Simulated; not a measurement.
# C6H6O2Si: results and run times by method

C6H6O2Si (SMILES C#Cc1ccc(O[SiH3])o1) has 15 atoms, and is taken here as neutral and with spin multiplicity 1. A run at the CCSD(T)/def2-SVP level (160 basis functions) needed 65 s, on 4 threads of an Arm Neoverse V1.

Neighbour distances include: Si–O 1.70 Å, C–O 1.33 to 1.39 Å, C–C 1.22 to 1.43 Å, Si–H 1.48 to 1.49 Å. Single points, run with an electronic-structure code. Each one ran with 4 threads of an Arm Neoverse V1.

| Method | Basis | Energy (hartree) | Correlation energy (hartree) | Wall time | Notes |
| --- | --- | --- | --- | --- | --- |
| MP2 | def2-TZVPP (374 functions) | −670.96316 | −1.50692 | 14 s | 13 frozen orbitals |
| CCSD(T) | def2-SVP (160 functions) | −670.23465 | −1.32136 | 65 s | 13 frozen orbitals |

No ratio is drawn from the two times, since the runs differ in settings.

Another geometry was used too. Neighbour distances include: Si–O 1.65 Å, C–O 1.32 to 1.37 Å, C–C 1.20 to 1.41 Å, Si–H 1.45 to 1.46 Å. Single point, computed with an electronic-structure code. Settings: def2-SVP (160 functions); no search from other starts. r²SCAN-D4 took 2.6 s on 4 threads of an Arm Neoverse V1. Result: energy −671.50613 hartree.

The CCSD(T)/def2-SVP run was launched with `dft run input.yaml --threads 4 --pin off --max-ram 7830MiB --events-out events.jsonl --progress --plain --runs-dir runs`.

Times are wall-clock times, each measured once on a host shared with other jobs, which makes it rough. The program was a development build of December 2026, and later builds may differ in speed. Unless noted, its times include a search for a lower state from other starts. The results hold for the settings shown, and need not be converged.
